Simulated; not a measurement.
# The cost of calculations on Si2NH2Cl

Si2NH2Cl (SMILES [SiH]N=[SiH]Cl) has 6 atoms, and is taken here as neutral and with spin multiplicity 1. A run at the r²SCAN-D4/def2-SVP level (78 basis functions) needed 2.8 s, on 1 thread of an Arm Neoverse V1.

Neighbour distances: Si–Cl 2.02 Å, Si–N 1.60 to 1.72 Å, Si–H 1.45 to 1.49 Å. Single points, run with an electronic-structure code. Hardware for each run: 1 thread of an Arm Neoverse V1.

| Method | Basis | Energy (hartree) | Wall time | Notes |
| --- | --- | --- | --- | --- |
| r²SCAN-D4 | def2-SVP (78 functions) | −1094.65605 | 2.8 s | no search from other starts |
| HF | STO-3G (34 functions) | −1080.63739 | 0.22 s |  |

No ratio is drawn from the two times, since the runs differ in settings.

The r²SCAN-D4/def2-SVP run was launched with `dft run input.yaml --threads 1 --pin off --max-ram 2610MiB --events-out events.jsonl --progress --plain --runs-dir runs`.

Times are wall-clock times, each measured once on a shared host, where other jobs can slow it. The program was a development build of December 2026, and later builds may differ in speed. Unless noted, its times include a search for a lower state from other starts. The results hold for the settings shown, and need not be converged.
